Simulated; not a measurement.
# CH9AlNSi: results and run times by method

CH9AlNSi (SMILES C[SiH+][NH2+][AlH3-]) has 13 atoms, and is taken here with a charge of +1 and with spin multiplicity 1. A run at the r²SCAN-D4/def2-SVP level (109 basis functions) finished in 1.5 s, on 2 threads of an Intel Xeon 6975P-C (Granite Rapids). Every run below took under ten seconds.

Neighbour distances include: Si–N 1.71 Å, Si–C 1.87 Å, Al–N 2.32 Å, Si–H 1.45 Å. Single points, computed with an electronic-structure code. Hardware for each run: 2 threads of an Intel Xeon 6975P-C (Granite Rapids).
- r²SCAN-D4 (def2-SVP, 109 functions; no search from other starts): 1.5 s; energy −629.55921 hartree, HOMO–LUMO gap 2.68 eV
- HF (STO-3G, 37 functions): 0.18 s; energy −620.81551 hartree

No cost ratio is given, since the runs differ in settings.

The r²SCAN-D4/def2-SVP run was launched with `dft run input.yaml --threads 2 --pin off --max-ram 4350MiB --events-out events.jsonl --progress --plain --runs-dir runs`.

Times are wall-clock times, each measured once on a host shared with other jobs, which makes it rough. The program was a development build of December 2026, and later builds may differ in speed. Unless noted, its times include a search for a lower state from other starts. The results hold for the settings shown, and need not be converged.
